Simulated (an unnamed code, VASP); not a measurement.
# Timings for Ca8Se4S4: HSE06

The system is an interface cell of composition Ca8Se4S4. A run at the HSE06 level (16 atoms, 4×4×1 k mesh) finished in 1.8 min in the unnamed code, on 4 threads of an Intel Xeon Platinum 8375C (Ice Lake).

Cell: 16 atoms, edges of 4.213, 4.213 and 23.142 Å, angles of 90°. Single point with fields on a grid, run with the unnamed code. Settings: plane waves to 420 eV with PAW (an earlier set); a 4×4×1 k mesh; no spin polarisation. HSE06 took 1.8 min on 4 threads of an Intel Xeon Platinum 8375C (Ice Lake). Result: gap 3.11 eV.

The cell is the same as above. Single point with forces, stress and fields on a grid, computed with VASP 6.6.1. Settings: plane waves to 400 eV with PAW (Ca_sv, S, Se); a 6×6×2 k mesh; no spin polarisation; PBE. Result: gap 2.13 eV, largest force 0.013 eV/Å.

The HSE06 run was launched with `dft run input.yaml --threads 4 --pin off --max-ram 10240MiB --backend cpu --events-out ev --progress --plain --runs-dir out`.

Times are wall-clock times, each measured once on a host shared with other jobs, which makes it rough. The times of the unnamed code are those of a development build of December 2026. Gaps lie between the cell's highest filled and lowest empty level on the k mesh. Results belong to these settings; their convergence is not shown here.
